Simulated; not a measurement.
# The cost of calculations on CdB15N15

The system is a supercell of composition CdB15N15 with a charge of +2 per cell. A run at the HSE06 level (31 atoms, 1×1×1 shifted k mesh) finished in 22 s, on 8 threads of an Arm Neoverse V1, building on an earlier run. Every run below took under a minute.

Cell: 31 atoms, edges of 6.277 Å, angles of 109.5°, 6.14 Å³ per atom. Single points with forces, computed with an electronic-structure code. Settings: a 1×1×1 shifted k mesh; spin-polarised; total moment held. Each run used 8 threads of an Arm Neoverse V1.
- PBE (plane waves to 550 eV with PAW (an earlier set)): 3.2 s; gap 0.59 eV, largest force 0.007 eV/Å, net moment 2.00 μB
- r²SCAN (plane waves to 500 eV with PAW (an earlier set)): 5.2 s; gap 0.78 eV, largest force 0.094 eV/Å, net moment 2.00 μB
- HSE06 (plane waves to 420 eV with PAW (an earlier set); started from an earlier run; also populations, field gradients and analysis of states): 22 s; gap 1.53 eV, largest force 0.249 eV/Å, net moment 2.00 μB

No ratio to PBE is drawn for r²SCAN or HSE06, since the runs differ in settings. At one k point in this cell, the results of HSE06 may be off.

The HSE06 run was launched with `dft run input.yaml --threads 8 --pin off --max-ram 19783MiB --backend cpu --events-out ev --progress --plain --runs-dir out`.

Each time is the wall time of a single run on a shared host, where other jobs can slow it. The program was a development build of December 2026, and later builds may differ in speed. With spin, its times can include a search for a lower state. Gaps lie between the cell's highest filled and lowest empty level on the k mesh. The 1×1×1 mesh is coarse, and a denser one would cost more. Results belong to these settings; their convergence is not shown here.
